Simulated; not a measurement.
How long does MP2 take for In4Sb3?

In4Sb3 has 7 atoms, and is taken here with a charge of +1 and with spin multiplicity 1. A run at the MP2/def2-TZVP level (350 basis functions) finished in 40 s, on 4 threads of an Arm Neoverse V1, building on an earlier run. Every run below took under five minutes.

Neighbour distances: Sb–Sb 2.87 to 2.90 Å, In–Sb 3.05 to 3.46 Å, In–In 3.21 Å. Single points, run with an electronic-structure code. Settings: no search from other starts; core potential. Each run used 4 threads of an Arm Neoverse V1.

Method     Basis                       Energy (hartree)  Correlation energy (hartree)  HOMO–LUMO gap (eV)  Wall time  Notes
PBE-D4     def2-TZVP (350 functions)   −1481.45027       –                             1.73                12 s       started from an earlier run
r²SCAN-D4  def2-TZVP (350 functions)   −1481.96655       –                             1.94                23 s       started from an earlier run
HF         def2-TZVPD (392 functions)  −1474.68066       –                             –                   30 s
PBE0-D4    def2-TZVP (350 functions)   −1481.44803       –                             2.91                35 s       started from an earlier run
ωB97X-V    def2-TZVP (350 functions)   −1481.20287       –                             6.12                60 s       started from an earlier run
MP2        def2-TZVP (350 functions)   −1476.87868       −2.19857                      –                   40 s       28 frozen orbitals; started from an earlier run

No ratio to PBE-D4/def2-TZVP is drawn for the higher levels, because of a start from an earlier run.

The MP2/def2-TZVP run was launched with:
    dft run in.yaml --threads 4 --pin off --events-out ev --progress --plain --max-ram 6963MiB

Times are wall-clock times, each measured once on a host shared with other jobs, which makes it rough. The program was a development build of December 2026, and later builds may differ in speed. Results belong to these settings; their convergence is not shown here.
